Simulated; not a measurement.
# The cost of calculations on Tl2SnF6

The system is a crystal of composition Tl2SnF6. A relaxation of cell and atoms at the r²SCAN level (9 atoms, 6×6×6 k mesh) finished in 2.5 min, on 1 thread of an Arm Neoverse V1. Every run below took under five minutes.

Starting cell: 9 atoms, space group P-3m1, edges of 6.006, 6.006 and 4.808 Å, angles of 90°, 90° and 120°, 16.69 Å³ per atom. Relaxations of cell and atoms, computed with an electronic-structure code. Settings: no spin polarisation.
- PBE (plane waves to 420 eV with PAW; 3×3×4 mesh): 63 s on 1 thread of an Intel Xeon Platinum 8488C (Sapphire Rapids); relaxed volume 18.20 Å³/atom, gap 4.39 eV
- PBEsol (plane waves to 420 eV with PAW; 6×6×6 mesh): 46 s on 2 threads of an Arm Neoverse V1; relaxed volume 16.78 Å³/atom, gap 4.14 eV
- r²SCAN (plane waves to 500 eV with PAW; 6×6×6 mesh): 2.5 min on 1 thread of an Arm Neoverse V1; relaxed volume 16.86 Å³/atom, gap 4.79 eV

No ratio to PBE is drawn for r²SCAN, since the runs differ in hardware and settings.

The r²SCAN run was launched with `dft run input.yaml --threads 1 --pin off --max-ram 2560MiB --backend cpu --events-out ev --progress --plain --runs-dir out`.

Times are wall-clock times, each measured once on a host shared with other jobs, which makes it rough. The times of the program are those of a development build of December 2026. Gaps are read on the k mesh, which can miss the band edges. The results hold for the settings shown, and need not be converged.
